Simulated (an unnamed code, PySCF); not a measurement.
What PBE cost for Si3NH9O

Si3NH9O (SMILES O[SiH2]N([SiH3])[SiH3]) has 14 atoms, and is taken here as neutral and with spin multiplicity 1.

Neighbour distances: Si–O 1.62 Å, Si–N 1.73 to 1.75 Å, Si–H 1.46 to 1.47 Å, O–H 0.95 Å. Single points with forces, run with PySCF 2.14.0. Each one ran with 1 thread of an Intel Xeon at 2.7 GHz.

Method  Basis                     Energy (hartree)  Correlation energy (hartree)  HOMO–LUMO gap (eV)  Dipole (D)  Wall time  Notes
SVWN5   6-31G** (127 functions)   −999.35530        –                             5.04                1.63        61 s
TPSS    6-311G** (168 functions)  −1004.11171       –                             5.56                1.60        2.8 min
HF      def2-SVP (127 functions)  −1001.08135       –                             14.38               1.65        23 s
B3LYP   6-31G* (105 functions)    −1003.95392       –                             7.06                1.61        85 s       Cartesian functions
PBE0    def2-SVP (127 functions)  −1003.05563       –                             7.64                1.58        74 s
MP2     3-21G (75 functions)      −996.48273        −0.38233                      –                   –           8.7 s      17 frozen orbitals

At the same numerical settings on the same kind of machine, PBE0/def2-SVP took about 3.2 times as long as HF/def2-SVP. No ratio to HF/def2-SVP is drawn for B3LYP/6-31G* or MP2/3-21G, since the runs differ in settings.

Another geometry was used too. Neighbour distances: Si–O 1.67 Å, Si–N 1.74 to 1.76 Å, Si–H 1.49 to 1.50 Å, O–H 0.96 Å. Single points, computed with the unnamed code. Hardware for each run: 2 threads of an Intel Xeon 6975P-C (Granite Rapids).

Method   Basis                       Energy (hartree)  Correlation energy (hartree)  Notes
MP2      def2-TZVPP (314 functions)  −1002.40041       −0.83116                      17 frozen orbitals
CCSD(T)  def2-SVP (127 functions)    −1001.82851       −0.74272                      17 frozen orbitals

Neighbour distances: Si–O 1.67 Å, Si–N 1.74 to 1.76 Å, Si–H 1.49 to 1.50 Å, O–H 0.96 Å. NMR calculations, computed with PySCF 2.14.0 (with in-house routines). Settings: pcSseg-1 (151 functions); density fitting. Each one ran with 1 thread of an AMD EPYC 7R43 (Zen 3).

Method  Mean H shielding (ppm)  HOMO–LUMO gap (eV)  Wall time
PBE     26.62                   5.55                24 s
B3LYP   27.04                   7.34                14 s

With matching settings and hardware, B3LYP took about 0.57 times as long as PBE. A ratio under one can come from fewer iterations or a quieter host.

The CCSD(T)/def2-SVP run was launched with:
    dft run input.yaml --threads 2 --pin off --max-ram 5220MiB --events-out events.jsonl --progress --plain --runs-dir runs

Each time is the wall time of a single run on a host shared with other jobs, which makes it rough. Results belong to these settings; their convergence is not shown here.
